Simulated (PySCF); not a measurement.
# How long does PBE0 take for C5H7FO2?

C5H7FO2 (SMILES O=C1CC(CCF)O1) has 15 atoms, and is taken here as neutral and with spin multiplicity 1. A TDDFT calculation at the PBE0/def2-SVPD level (225 basis functions) needed 35 s in PySCF, on 1 thread of an Intel Xeon Platinum 8488C (Sapphire Rapids). Every run below took under five minutes.

Neighbour distances: C–F 1.37 Å, C–O 1.19 to 1.45 Å, C–C 1.52 to 1.54 Å, C–H 1.09 Å. TDDFT calculation with polarisability, run with PySCF 2.14.0 (with in-house routines). Settings: def2-SVPD (225 functions); density fitting. PBE0 (6 singlets and 2 triplets) took 35 s on 1 thread of an Intel Xeon Platinum 8488C (Sapphire Rapids). Result: lowest singlet excitation 5.99 eV, HOMO–LUMO gap 8.29 eV.

Another geometry was used too. Neighbour distances: C–F 1.38 Å, C–O 1.19 to 1.45 Å, C–C 1.51 to 1.53 Å, C–H 1.10 Å. TDDFT calculation with polarisability, computed with PySCF 2.14.0 (with in-house routines). Settings: def2-SVPD (225 functions); density fitting; continuum solvent, cyclohexane. B3LYP (6 singlets) took 89 s on 1 thread of an Intel Xeon at 2.5 GHz. Result: lowest singlet excitation 5.99 eV, HOMO–LUMO gap 7.82 eV.

Each time is the wall time of a single run on a shared host, where other jobs can slow it. The results hold for the settings shown, and need not be converged.
